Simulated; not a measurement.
# As6 at 3 levels of theory: results, times and hardware

As6 has 6 atoms, and is taken here as neutral and with spin multiplicity 1. A run at the PBE0-D4/def2-TZVP level (288 basis functions) took 17 s, on 4 threads of an Arm Neoverse V2.

Neighbour distances: As–As 2.41 to 2.95 Å. Single points, computed with an electronic-structure code. Settings: def2-TZVP (288 functions); no search from other starts. Each one ran with 4 threads of an Arm Neoverse V2.

| Method | Energy (hartree) | HOMO–LUMO gap (eV) | Wall time | Notes |
| --- | --- | --- | --- | --- |
| BLYP-D4 | −13415.71273 | 0.23 | 7.0 s | started from an earlier run |
| PBE-D4 | −13413.40839 | 0.28 | 7.5 s | started from an earlier run |
| PBE0-D4 | −13413.76281 | 1.69 | 17 s |  |

No ratio to PBE-D4 is drawn for PBE0-D4, since the runs differ in settings.

The PBE0-D4 run was launched with `dft run in.yaml --threads 4 --pin off --events-out ev --progress --plain --max-ram 4787MiB`.

Times are wall-clock times, each measured once on a host shared with other jobs, which makes it rough. The program was a development build of December 2026, and later builds may differ in speed. Results belong to these settings; their convergence is not shown here.
